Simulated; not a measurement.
What MP2 and CCSD(T) cost for C2H5B2Na

C2H5B2Na has 10 atoms, and is taken here as neutral and with spin multiplicity 1. A run at the CCSD(T)/def2-SVP level (96 basis functions) needed 7.2 s, on 2 threads of an Arm Neoverse V1. Every run below took under ten seconds.

Neighbour distances include: Na–C 2.99 Å, Na–B 2.48 to 2.54 Å, B–C 1.45 to 1.59 Å, B–B 1.65 Å. Single points, computed with an electronic-structure code. Each run used 2 threads of an Arm Neoverse V1.

Method   Basis                       Energy (hartree)  Correlation energy (hartree)  Wall time  Notes
MP2      def2-TZVPP (226 functions)  −290.59334        −0.72145                      4.5 s      5 frozen orbitals
CCSD(T)  def2-SVP (96 functions)     −290.19622        −0.52085                      7.2 s      5 frozen orbitals

No cost ratio is given, since the runs differ in settings.

The CCSD(T)/def2-SVP run was launched with:
    dft run input.yaml --threads 2 --pin off --max-ram 4350MiB --events-out events.jsonl --progress --plain --runs-dir runs

Times are wall-clock times, each measured once on a host shared with other jobs, which makes it rough. The times of the program are those of a development build of December 2026. Unless noted, its times include a search for a lower state from other starts. Results belong to these settings; their convergence is not shown here.
